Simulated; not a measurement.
Timings for C3H4OZn: LDA, CCSD(T) and more

C3H4OZn (SMILES C#C[O][Zn][CH3]) has 9 atoms, and is taken here as neutral and with spin multiplicity 1. A run at the CCSD(T)/def2-TZVPP level (244 basis functions) took 3.9 s, on one NVIDIA H100 GPU and 2 threads of an AMD EPYC 7R13 (Zen 3). Every run below took under a minute.

Neighbour distances include: Zn–O 1.82 Å, Zn–C 1.92 Å, C–O 1.28 Å, C–C 1.20 Å. Single points, run with an electronic-structure code.

Method     Basis                       Energy (hartree)  Correlation energy (hartree)  HOMO–LUMO gap (eV)  Dipole (D)  Wall time  Hardware                                            Notes
LDA        def2-TZVPP (244 functions)  −1966.84538       –                             3.47                –           2.2 s      2 threads, AMD EPYC 7R13 (Zen 3)
revPBE-D4  def2-TZVPP (244 functions)  −1971.20226       –                             3.47                –           3.1 s      2 threads, AMD EPYC 7R13 (Zen 3)
B97M-V     def2-TZVPP (244 functions)  −1970.98167       –                             3.70                –           12 s       2 threads, AMD EPYC 7R13 (Zen 3)
r²SCAN-D4  def2-TZVPP (244 functions)  −1971.23839       –                             4.00                3.92        6.5 s      2 threads, AMD EPYC 7R13 (Zen 3)                    also forces
HSE06-D4   def2-TZVPP (244 functions)  −1970.87615       –                             4.77                –           4.6 s      2 threads, AMD EPYC 7R13 (Zen 3)
PBE0-D4    def2-TZVPP (244 functions)  −1970.88810       –                             5.54                –           4.4 s      2 threads, AMD EPYC 7R13 (Zen 3)
ωB97X-V    def2-TZVPP (244 functions)  −1971.12679       –                             9.77                –           9.5 s      2 threads, AMD EPYC 7R13 (Zen 3)
PBE-QIDH   def2-TZVPP (244 functions)  −1970.60641       –                             –                   –           8.1 s      2 threads, AMD EPYC 7R13 (Zen 3)                    13 frozen orbitals
MP2        def2-QZVPP (448 functions)  −1969.96687       −1.30520                      –                   –           2.6 s      1 × NVIDIA H100 + 2 threads, AMD EPYC 7R13 (Zen 3)  13 frozen orbitals
RPA@PBE    def2-TZVPP (244 functions)  −1970.29095       −1.75960                      –                   –           8.0 s      2 threads, AMD EPYC 7R13 (Zen 3)                    13 frozen orbitals
CCSD(T)    def2-TZVPP (244 functions)  −1969.84853       −1.23771                      –                   –           3.9 s      1 × NVIDIA H100 + 2 threads, AMD EPYC 7R13 (Zen 3)  13 frozen orbitals

With matching settings and hardware, PBE0-D4/def2-TZVPP took about 0.36 times as long as B97M-V/def2-TZVPP, and PBE-QIDH/def2-TZVPP about 0.67 times. A ratio under one can come from fewer iterations or a quieter host. No ratio to B97M-V/def2-TZVPP is drawn for MP2/def2-QZVPP, RPA@PBE/def2-TZVPP or CCSD(T)/def2-TZVPP, because of different hardware or settings or possibly different loads on the hosts.

The CCSD(T)/def2-TZVPP run was launched with:
    dft run in.yaml --threads 2 --pin off --events-out ev --progress --plain --max-ram 22528MiB --backend cuda --devices 0, --max-vram 18GiB

Times are wall-clock times, each measured once on a host shared with other jobs, which makes it rough. Other jobs may have used the GPU too. The times of the program are those of a development build of December 2026. Unless noted, its times include a search for a lower state from other starts. Results belong to these settings; their convergence is not shown here.
